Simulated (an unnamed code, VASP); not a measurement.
# Al16BN15 at 4 levels of theory: results, times and hardware

The system is a supercell of composition Al16BN15 with a charge of −2 per cell. A run at the HSE06 level (32 atoms, 1×1×1 shifted k mesh) needed 15 s in the unnamed code, on one NVIDIA H100 GPU and 2 threads of an AMD EPYC 7R13 (Zen 3), building on an earlier run.

Cell: 32 atoms, edges of 6.260, 6.260 and 10.036 Å, angles of 90°, 90° and 120°, 10.65 Å³ per atom. Single points with forces, run with the unnamed code. Settings: a 1×1×1 shifted k mesh; no spin polarisation. Each run used one NVIDIA H100 GPU and 2 threads of an AMD EPYC 7R13 (Zen 3).

| Method | Basis | Gap (eV) | Largest force (eV/Å) | Wall time | Notes |
| --- | --- | --- | --- | --- | --- |
| LDA | PAW, 420 eV | 3.09 | 0.057 | 23 s |  |
| PBE | PAW, 550 eV | 3.22 | 0.008 | 20 s |  |
| r²SCAN | PAW, 500 eV | 3.67 | 0.091 | 25 s |  |
| HSE06 | PAW, 420 eV | 4.32 | 0.071 | 15 s | started from an earlier run; also populations and analysis of states |

No ratio to PBE is drawn for r²SCAN or HSE06, since the runs differ in settings. The gap is 1.23 eV wider with HSE06 than with LDA.

Another structure of this composition: 32 atoms, edges of 6.260, 6.260 and 10.035 Å, angles of 90°, 90° and 120°, 10.64 Å³ per atom. Single points with forces and stress, run with VASP 6.6.1. Settings: plane waves to 520 eV with PAW (Al, B, N); a 1×1×1 shifted k mesh; no spin polarisation.

| Method | Largest force (eV/Å) | Hardware | Notes |
| --- | --- | --- | --- |
| PBE | 0.016 | 1 MPI rank, AMD EPYC 7R13 (Zen 3) | symmetry off |
| r²SCAN | 0.333 | 1 MPI rank, Intel Xeon Platinum 8259CL (Cascade Lake) | also fields on a grid |
| HSE06 | 0.071 | 1 MPI rank, AMD EPYC 7R13 (Zen 3) | PRECFOCK = Fast; symmetry off |

Each step of the HSE06 (VASP) run was launched with `mpirun -np 1 vasp_std > vasp.out`.

Times are wall-clock times, each measured once on a host shared with other jobs, which makes it rough. Other jobs may have used the GPU too. The unnamed code was a development build of December 2026, and later builds may differ in speed. Gaps lie between the cell's highest filled and lowest empty level on the k mesh. The 1×1×1 mesh is coarse, and a denser one would cost more. The results hold for the settings shown, and need not be converged.
